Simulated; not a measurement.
# TaN2H3Cl2: results and run times by method

TaN2H3Cl2 has 8 atoms, and is taken here as neutral and with spin multiplicity 3, which need not be its ground state. A run at the CCSD(T)/def2-SVP level (111 basis functions) finished in 93 s, on 2 threads of an Arm Neoverse V2. Every run below took under five minutes.

Neighbour distances include: Ta–Cl 2.30 Å, Ta–N 1.97 Å, N–N 1.21 Å, Ta–H 1.74 to 1.76 Å. Single points, run with an electronic-structure code. Settings: unrestricted; core potential. Each run used 2 threads of an Arm Neoverse V2.

| Method | Basis | Energy (hartree) | Correlation energy (hartree) | Wall time | Notes |
| --- | --- | --- | --- | --- | --- |
| MP2 | def2-TZVPP (244 functions) | −1087.32132 | −1.16979 | 20 s | 12 frozen orbitals |
| CCSD(T) | def2-SVP (111 functions) | −1086.61355 | −0.93579 | 93 s | 12 frozen orbitals |

No cost ratio is given, since the runs differ in settings.

The CCSD(T)/def2-SVP run was launched with `dft run input.yaml --threads 2 --pin off --max-ram 5220MiB --events-out events.jsonl --progress --plain --runs-dir runs`.

Times are wall-clock times, each measured once on a host shared with other jobs, which makes it rough. The times of the program are those of a development build of December 2026. Unless noted, its times include a search for a lower state from other starts. The results hold for the settings shown, and need not be converged.
